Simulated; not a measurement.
# The cost of calculations on C5H3N3Se

C5H3N3Se (SMILES N#Cc1nccc([SeH])n1) has 12 atoms, and is taken here as neutral and with spin multiplicity 1. A run at the CCSD(T)/def2-SVP level (159 basis functions) needed 65 s, on 4 threads of an Arm Neoverse V2. Every run below took under five minutes.

Neighbour distances include: C–Se 1.90 Å, C–N 1.16 to 1.34 Å, C–C 1.39 to 1.45 Å, Se–H 1.47 Å. Single points, run with an electronic-structure code. Hardware for each run: 4 threads of an Arm Neoverse V2.

| Method | Basis | Energy (hartree) | Correlation energy (hartree) | Wall time | Notes |
| --- | --- | --- | --- | --- | --- |
| MP2 | def2-TZVPP (338 functions) | −2755.98865 | −1.61179 | 13 s | 17 frozen orbitals |
| CCSD(T) | def2-SVP (159 functions) | −2755.09718 | −1.42017 | 65 s | 17 frozen orbitals |

No ratio is drawn from the two times, since the runs differ in settings.

Another geometry was used too. Neighbour distances include: C–Se 1.89 Å, C–N 1.14 to 1.33 Å, C–C 1.38 to 1.43 Å, Se–H 1.45 Å. Single point, computed with an electronic-structure code. Settings: def2-SVP (159 functions); no search from other starts. r²SCAN-D4 took 2.2 s on 4 threads of an Arm Neoverse V2. Result: energy −2757.35097 hartree.

The CCSD(T)/def2-SVP run was launched with `dft run input.yaml --threads 4 --pin off --max-ram 7830MiB --events-out events.jsonl --progress --plain --runs-dir runs`.

Times are wall-clock times, each measured once on a shared host, where other jobs can slow it. The times of the program are those of a development build of December 2026. Unless noted, its times include a search for a lower state from other starts. Results belong to these settings; their convergence is not shown here.
